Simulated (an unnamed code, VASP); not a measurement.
# Mg2NCl at 2 levels of theory: results, times and hardware

The system is a crystal of composition Mg2NCl. A relaxation of cell and atoms at the r²SCAN+rVV10 level (4 atoms, 6×6×4 k mesh) needed 8.7 min in VASP, with 1 MPI rank on an Intel Xeon (Emerald Rapids).

Starting cell: 4 atoms, space group P-4m2, edges of 3.530, 3.530 and 5.618 Å, angles of 90°, 17.50 Å³ per atom. Relaxation of cell and atoms, run with VASP 6.6.1. Settings: plane waves to 660 eV with PAW (Cl, Mg, N); a 6×6×4 k mesh; no spin polarisation. r²SCAN+rVV10 took 8.7 min with 1 MPI rank on an Intel Xeon (Emerald Rapids). Result: relaxed volume 17.29 Å³/atom, gap 1.91 eV.

The time of r²SCAN+rVV10 includes a first relaxation with PBE, which took 43 s.

Starting cell: 4 atoms, space group P-4m2, edges of 3.438, 3.438 and 4.851 Å, angles of 90°, 14.34 Å³ per atom. Relaxation of cell and atoms, run with the unnamed code. Further output: fields on a grid. Settings: plane waves to 420 eV with PAW; a 6×6×4 k mesh; no spin polarisation; PBEsol. Result: relaxed volume 17.50 Å³/atom, gap 1.34 eV.

Each step of the r²SCAN+rVV10 run was launched with `mpirun -np 1 vasp_std > vasp.out`.

Times are wall-clock times, each measured once on a host shared with other jobs, which makes it rough. Gaps are read on the k mesh, which can miss the band edges. Results belong to these settings; their convergence is not shown here.
